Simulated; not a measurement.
How long does CCSD(T) take for Si9NH15?

Si9NH15 has 25 atoms, and is taken here as neutral and with spin multiplicity 1. A run at the CCSD(T)/def2-TZVPP level took 1.9 min, on one NVIDIA H100 GPU and 4 threads of an AMD EPYC 7R13 (Zen 3).

Neighbour distances: Si–Si 2.34 to 2.36 Å, Si–N 1.86 Å, Si–H 1.50 Å, N–H 1.02 Å. No bond of normal length joins Si9NH14 and H, which come within 1.44 Å. The geometry comes from a search for a transition state. Single points, computed with an electronic-structure code. Settings: def2-TZVPP. Each run used one NVIDIA H100 GPU and 4 threads of an AMD EPYC 7R13 (Zen 3).

Method     Energy (hartree)  Dipole (D)  Wall time  Notes
LDA        −2658.41827       3.84        2.7 s      also forces
PBE-D4     −2667.97895       3.87        2.9 s      also forces
B97M-V     −2668.68650       4.09        4.9 s      also forces
r²SCAN-D4  −2669.09354       3.93        3.4 s      also forces
B3LYP-D4   −2669.58002       3.84        3.3 s      also forces
PBE0-D4    −2668.23294       3.87        3.4 s      also forces
ωB97M-V    −2669.08811       3.89        5.9 s      also forces
B2PLYP     −2668.17362       –           4.3 s
MP2        −2664.98503       –           3.1 s
CCSD(T)    −2665.19485       –           1.9 min

No ratio to PBE-D4 is drawn for the higher levels, because of different settings or a GPU on a shared host.

Each time is the wall time of a single run on a host shared with other jobs, which makes it rough. Other jobs may have used the GPU too. The times of the program are those of a development build of December 2026. Unless noted, its times include a search for a lower state from other starts. Results belong to these settings; their convergence is not shown here.
